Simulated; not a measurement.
# Timings for CH4ClFMoO3: LDA, CCSD(T) and more

CH4ClFMoO3 (SMILES C[O][Mo](=[O])([OH])([F])[Cl]) has 11 atoms, and is taken here as neutral and with spin multiplicity 1. A run at the CCSD(T)/def2-SVP level (139 basis functions) took 17 s, on 4 threads of an AMD EPYC 9R45 (Zen 5).

Neighbour distances include: Mo–Cl 2.29 Å, Mo–F 1.87 Å, Mo–O 1.65 to 1.90 Å, C–O 1.40 Å. Single points, computed with an electronic-structure code. Settings: core potential. Each run used 4 threads of an AMD EPYC 9R45 (Zen 5).

| Method | Basis | Energy (hartree) | Correlation energy (hartree) | HOMO–LUMO gap (eV) | Dipole (D) | Wall time | Notes |
| --- | --- | --- | --- | --- | --- | --- | --- |
| LDA | def2-TZVPP (309 functions) | −890.64961 | – | 3.07 | – | 1.0 s |  |
| revPBE-D4 | def2-TZVPP (309 functions) | −894.72669 | – | 3.11 | – | 1.5 s |  |
| B97M-V | def2-TZVPP (309 functions) | −894.61547 | – | 3.49 | – | 6.0 s |  |
| r²SCAN-D4 | def2-TZVPP (309 functions) | −894.68279 | – | 3.40 | 3.55 | 3.3 s | also forces |
| HSE06-D4 | def2-TZVPP (309 functions) | −894.24929 | – | 4.38 | – | 2.7 s |  |
| PBE0-D4 | def2-TZVPP (309 functions) | −894.27381 | – | 5.16 | – | 2.5 s |  |
| r²SCANh-D4 | def2-TZVPP (309 functions) | −894.62175 | – | 4.18 | – | 3.7 s |  |
| B2PLYP | def2-TZVPP (309 functions) | −894.38429 | – | – | – | 6.5 s | 10 frozen orbitals |
| MP2 | def2-TZVPP (309 functions) | −893.49209 | −1.96204 | – | – | 3.3 s | 10 frozen orbitals |
| RPA@PBE | def2-TZVPP (309 functions) | −894.27202 | −2.86843 | – | – | 4.8 s | 10 frozen orbitals |
| CCSD(T) | def2-SVP (139 functions) | −892.39500 | −1.51898 | – | – | 17 s | 10 frozen orbitals |

At the same numerical settings on the same kind of machine, B2PLYP/def2-TZVPP took about 6.5 times as long as LDA/def2-TZVPP, MP2/def2-TZVPP about 3.3 times and RPA@PBE/def2-TZVPP about 4.8 times. No ratio to LDA/def2-TZVPP is drawn for r²SCAN-D4/def2-TZVPP or CCSD(T)/def2-SVP, since the runs differ in settings.

The CCSD(T)/def2-SVP run was launched with `dft run in.yaml --threads 4 --pin off --events-out ev --progress --plain --max-ram 11315MiB`.

Each time is the wall time of a single run on a host shared with other jobs, which makes it rough. The program was a development build of December 2026, and later builds may differ in speed. Unless noted, its times include a search for a lower state from other starts. The results hold for the settings shown, and need not be converged.
